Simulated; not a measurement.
# Rb2F2: results and run times by method

Rb2F2 has 4 atoms, and is taken here with a charge of +1 and with spin multiplicity 2. A run at the CCSD(T)/def2-TZVPP level (142 basis functions) needed 86 s, on 4 threads of an Arm Neoverse V2, building on an earlier run. Every run below took under five minutes.

Neighbour distances: Rb–Rb 4.97 Å, Rb–F 2.67 Å. Single points, computed with an electronic-structure code. Settings: unrestricted; no search from other starts; core potential; started from an earlier run. Each one ran with 4 threads of an Arm Neoverse V2.

| Method | Basis | Energy (hartree) | Correlation energy (hartree) | Wall time | Notes |
| --- | --- | --- | --- | --- | --- |
| BLYP-D4 | def2-TZVP (128 functions) | −247.78984 | – | 2.2 s |  |
| PBE-D4 | def2-TZVP (128 functions) | −247.66815 | – | 1.8 s |  |
| B97M-V | def2-TZVP (128 functions) | −247.81744 | – | 8.5 s |  |
| r²SCAN-D4 | def2-TZVP (128 functions) | −247.80887 | – | 4.0 s |  |
| BHLYP-D4 | def2-TZVP (128 functions) | −247.68785 | – | 2.3 s |  |
| HSE06-D4 | def2-TZVP (128 functions) | −247.64508 | – | 2.2 s |  |
| ωB97X-V | def2-TZVP (128 functions) | −247.76727 | – | 8.0 s |  |
| MP2 | def2-TZVP (128 functions) | −247.08817 | −0.62809 | 1.3 s | 2 frozen orbitals |
| RPA@PBE | def2-TZVP (128 functions) | −247.42391 | −1.00189 | 2.8 s | 2 frozen orbitals |
| CCSD(T) | def2-TZVPP (142 functions) | −247.19700 | −0.73666 | 86 s | 2 frozen orbitals |

No ratio to PBE-D4/def2-TZVP is drawn for the higher levels, because of different settings or a start from an earlier run.

The CCSD(T)/def2-TZVPP run was launched with `dft run in.yaml --threads 4 --pin off --events-out ev --progress --plain --max-ram 3916MiB`.

Each time is the wall time of a single run on a host shared with other jobs, which makes it rough. The program was a development build of December 2026, and later builds may differ in speed. The results hold for the settings shown, and need not be converged.
